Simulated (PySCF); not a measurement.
The cost of calculations on C8H6BF3O3

C8H6BF3O3 (SMILES O=Cc1ccc(C(F)(F)F)cc1B(O)O) has 21 atoms, and is taken here as neutral and with spin multiplicity 1. An NMR calculation at the B3LYP/pcSseg-1 level (285 basis functions) took 1.8 min in PySCF, on 1 thread of an Intel Xeon at 2.3 GHz. Every run below took under five minutes.

Neighbour distances include: C–F 1.34 to 1.35 Å, C–O 1.21 Å, B–O 1.35 Å, C–C 1.38 to 1.50 Å. NMR calculations, run with PySCF 2.14.0 (with in-house routines). Settings: pcSseg-1 (285 functions); density fitting. Each one ran with 1 thread of an Intel Xeon at 2.3 GHz.

Method  Mean C shielding (ppm)  Mean H shielding (ppm)  HOMO–LUMO gap (eV)  Wall time  Notes
PBE     36.9                    24.81                   3.15                2.3 min
B3LYP   34.1                    25.00                   5.24                1.8 min
PBE0    40.1                    24.77                   5.67                2.4 min    also fields on a grid

With matching settings and hardware, B3LYP took about 0.77 times as long as PBE. A ratio under one can come from fewer iterations or a quieter host. No ratio to PBE is drawn for PBE0, since the runs differ in settings.

Times are wall-clock times, each measured once on a shared host, where other jobs can slow it. The results hold for the settings shown, and need not be converged.
